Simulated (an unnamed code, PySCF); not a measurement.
# How long does PBE0 take for C4H5ClF2O?

C4H5ClF2O (SMILES C=C(Cl)OC(F)CF) has 13 atoms, and is taken here as neutral and with spin multiplicity 1. A TDDFT calculation at the PBE0/def2-SVPD level (216 basis functions) took 36 s in PySCF, on 1 thread of an Arm Neoverse V1.

Neighbour distances include: C–Cl 1.74 Å, C–F 1.36 to 1.38 Å, C–O 1.36 to 1.39 Å, C–C 1.32 to 1.53 Å. Single points, run with the unnamed code. Each one ran with 4 threads of an Arm Neoverse V2.

| Method | Basis | Energy (hartree) | Notes |
| --- | --- | --- | --- |
| r²SCAN-D4 | def2-SVP (141 functions) | −889.78763 | no search from other starts |
| HF | STO-3G (49 functions) | −876.97873 |  |

Another geometry was used too. Neighbour distances include: C–Cl 1.73 Å, C–F 1.36 to 1.38 Å, C–O 1.36 to 1.38 Å, C–C 1.32 to 1.53 Å. TDDFT calculation with polarisability, computed with PySCF 2.14.0 (with in-house routines). Settings: def2-SVPD (216 functions); density fitting. PBE0 (6 singlets and 2 triplets) took 36 s on 1 thread of an Arm Neoverse V1. Result: lowest singlet excitation 6.24 eV, HOMO–LUMO gap 7.23 eV.

The r²SCAN-D4/def2-SVP run was launched with `dft run input.yaml --threads 4 --pin off --max-ram 7830MiB --events-out events.jsonl --progress --plain --runs-dir runs`.

Each time is the wall time of a single run on a host shared with other jobs, which makes it rough. Results belong to these settings; their convergence is not shown here.
